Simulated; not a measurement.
# How long does r²SCAN take for Na3FeP2O8?

The system is a periodic cell of composition Na3FeP2O8. A run at the r²SCAN level (28 atoms, 5×5×2 k mesh) took 41 s, on 8 threads of an Intel Xeon Platinum 8488C (Sapphire Rapids). Every run below took under five minutes.

Cell: 28 atoms, space group C2/c, edges of 5.258, 5.258 and 14.074 Å, angles of 91.8°, 91.8° and 57.9°, 11.76 Å³ per atom. Single points with forces, stress and field gradients, run with an electronic-structure code. Settings: a 5×5×2 k mesh; spin-polarised. Each one ran with 8 threads of an Intel Xeon Platinum 8488C (Sapphire Rapids).

| Method | Basis | Gap (eV) | Pressure (GPa) | Largest force (eV/Å) | Net moment (μB) | Wall time | Notes |
| --- | --- | --- | --- | --- | --- | --- | --- |
| LDA+U | PAW (an earlier set), 420 eV | 1.90 | −7.5 | 0.388 | 10.00 | 21 s | U = 4 eV on Fe; also populations |
| PBEsol | PAW with unfrozen cores, 520 eV | 1.04 | −2.9 | 0.182 | 10.00 | 3.1 min |  |
| r²SCAN | PAW (an earlier set), 500 eV | 1.94 | −5.0 | – | 10.00 | 41 s | also populations |

No ratio to LDA+U is drawn for r²SCAN, since the runs differ in settings.

The r²SCAN run was launched with `dft run input.yaml --threads 8 --pin off --max-ram 18432MiB --backend cpu --events-out ev --progress --plain --runs-dir out`.

Times are wall-clock times, each measured once on a shared host, where other jobs can slow it. The program was a development build of December 2026, and later builds may differ in speed. With spin, its times can include a search for a lower state. Gaps are read on the k mesh, which can miss the band edges. Some runs may not have reached the lowest state. The results hold for the settings shown, and need not be converged.
